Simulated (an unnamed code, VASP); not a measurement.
# GaC5NH5I3: results and run times by method

The system is a periodic cell of composition GaC5NH5I3. A relaxation of cell and atoms at the r²SCAN-D3(BJ) level (30 atoms, 4×4×2 k mesh) needed 5.8 min in the unnamed code, on 4 threads of an Arm Neoverse V2.

Starting cell: 30 atoms, space group P-1, edges of 7.178, 8.911 and 9.776 Å, angles of 75.2°, 79.5° and 68.2°, 18.62 Å³ per atom. Relaxation of cell and atoms, computed with the unnamed code. Settings: plane waves to 500 eV with PAW; a 4×4×2 k mesh; no spin polarisation. r²SCAN-D3(BJ) took 5.8 min on 4 threads of an Arm Neoverse V2. Result: relaxed volume 18.68 Å³/atom, gap 3.12 eV.

The cell is the same as at the start above. Single point with forces and stress, computed with VASP 6.6.1. Settings: plane waves to 520 eV with PAW (C, Ga_d, H, I, N); a 4×4×2 k mesh; no spin polarisation; PBE-D3(BJ) with 1 MPI rank on an AMD EPYC (Zen 5). Result: gap 2.74 eV, pressure 0.0 GPa, largest force 0.058 eV/Å.

The r²SCAN-D3(BJ) run was launched with `dft run input.yaml --threads 4 --pin off --max-ram 9216MiB --backend cpu --events-out ev --progress --plain --runs-dir out`.

Each time is the wall time of a single run on a shared host, where other jobs can slow it. The times of the unnamed code are those of a development build of December 2026. Gaps are read on the k mesh, which can miss the band edges. The results hold for the settings shown, and need not be converged.
